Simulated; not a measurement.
# What PBE and CCSD(T) cost for GaBSiH6S

GaBSiH6S has 10 atoms, and is taken here with a charge of +1 and with spin multiplicity 2. A run at the CCSD(T)/def2-TZVPP level (247 basis functions) finished in 30 s, on one NVIDIA H100 GPU and 2 threads of an AMD EPYC 7R13 (Zen 3). Every run below took under five minutes.

Neighbour distances include: Ga–S 2.24 Å, Ga–Si 2.41 Å, B–S 1.78 Å, Ga–H 1.57 Å. Single points, computed with an electronic-structure code. Settings: unrestricted.

| Method | Basis | Energy (hartree) | Correlation energy (hartree) | Wall time | Hardware | Notes |
| --- | --- | --- | --- | --- | --- | --- |
| PBE-D4 | def2-TZVPP (247 functions) | −2640.05539 | – | 14 s | 2 threads, AMD EPYC 7R13 (Zen 3) |  |
| r²SCAN-D4 | def2-TZVPP (247 functions) | −2640.62895 | – | 23 s | 2 threads, AMD EPYC 7R13 (Zen 3) |  |
| B3LYP-D4 | def2-TZVPP (247 functions) | −2640.82367 | – | 24 s | 2 threads, AMD EPYC 7R13 (Zen 3) |  |
| PBE0-D4 | def2-TZVPP (247 functions) | −2640.15908 | – | 22 s | 2 threads, AMD EPYC 7R13 (Zen 3) |  |
| ωB97M-V | def2-TZVPP (247 functions) | −2640.52247 | – | 76 s | 2 threads, AMD EPYC 7R13 (Zen 3) |  |
| B2PLYP | def2-TZVPP (247 functions) | −2640.05906 | – | 34 s | 2 threads, AMD EPYC 7R13 (Zen 3) | 20 frozen orbitals |
| MP2 | def2-QZVPP (466 functions) | −2638.56569 | −0.87506 | 18 s | 1 × NVIDIA H100 + 2 threads, AMD EPYC 7R13 (Zen 3) | 20 frozen orbitals |
| CCSD(T) | def2-TZVPP (247 functions) | −2638.31705 | −0.68820 | 30 s | 1 × NVIDIA H100 + 2 threads, AMD EPYC 7R13 (Zen 3) | 20 frozen orbitals |

No ratio to PBE-D4/def2-TZVPP is drawn for the higher levels, because of different hardware or settings or searches for a lower state.

The CCSD(T)/def2-TZVPP run was launched with `dft run in.yaml --threads 2 --pin off --events-out ev --progress --plain --max-ram 32768MiB --backend cuda --devices 0, --max-vram 18GiB`.

Each time is the wall time of a single run on a host shared with other jobs, which makes it rough. Other jobs may have used the GPU too. The program was a development build of December 2026, and later builds may differ in speed. Unless noted, its times include a search for a lower state from other starts. The results hold for the settings shown, and need not be converged.
